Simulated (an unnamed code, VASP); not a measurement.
# What PBE and HSE06 cost for TlBi

The system is a crystal of composition TlBi. A run at the HSE06 level (4 atoms, 6×6×2 k mesh) finished in 80 s in the unnamed code, on 4 threads of an Arm Neoverse N1.

Cell: 4 atoms, space group P6_3mc, edges of 4.894, 4.894 and 7.953 Å, angles of 90°, 90° and 120°, 41.25 Å³ per atom. Single points with forces and stress, computed with the unnamed code. Settings: no spin polarisation.

| Method | Basis | k mesh | Gap (eV) | Pressure (GPa) | Largest force (eV/Å) | Wall time | Hardware | Notes |
| --- | --- | --- | --- | --- | --- | --- | --- | --- |
| PBE | PAW, 420 eV | 6×6×4 | none | 1.2 | 0.002 | 6.1 s | 2 threads, Arm Neoverse V1 | also bands on a path |
| r²SCAN | PAW, 500 eV | 6×6×2 | none | −0.1 | 0.025 | 6.2 s | 4 threads, Arm Neoverse N1 |  |
| HSE06 | PAW, 420 eV | 6×6×2 | none | −0.3 | 0.032 | 80 s | 4 threads, Arm Neoverse N1 |  |
| PBE0 | PAW, 420 eV | 6×6×2 | none | −0.5 | 0.034 | 2.3 min | 2 threads, Arm Neoverse V1 |  |

No ratio to PBE is drawn for r²SCAN, HSE06 or PBE0, since the runs differ in hardware or settings.

Starting cell: 4 atoms, space group P6_3mc, edges of 4.965, 4.965 and 8.074 Å, angles of 90°, 90° and 120°, 43.08 Å³ per atom. Relaxations of cell and atoms, run with VASP 6.6.1. Settings: a 6×6×4 k mesh; no spin polarisation.

| Method | Basis | Relaxed volume (Å³/atom) | Gap (eV) |
| --- | --- | --- | --- |
| PBEsol | PAW (Bi_d, Tl_d), 500 eV | 40.23 | none |
| r²SCAN | PAW (Bi_d, Tl_d), 550 eV | 41.19 | none |

Starting cell: 4 atoms, space group P6_3mc, edges of 4.894, 4.894 and 7.953 Å, angles of 90°, 90° and 120°, 41.25 Å³ per atom. Relaxation of cell and atoms, computed with the unnamed code. Settings: plane waves to 420 eV with PAW; a 6×6×2 k mesh; no spin polarisation. HSE06 took 5.6 min on 2 threads of an Arm Neoverse V1. Result: relaxed volume 40.77 Å³/atom, no gap.

The HSE06 (single point) run was launched with `dft run input.yaml --threads 4 --pin off --max-ram 3686MiB --backend cpu --events-out ev --progress --plain --runs-dir out`.

Times are wall-clock times, each measured once on a shared host, where other jobs can slow it. The times of the unnamed code are those of a development build of December 2026. The results hold for the settings shown, and need not be converged.
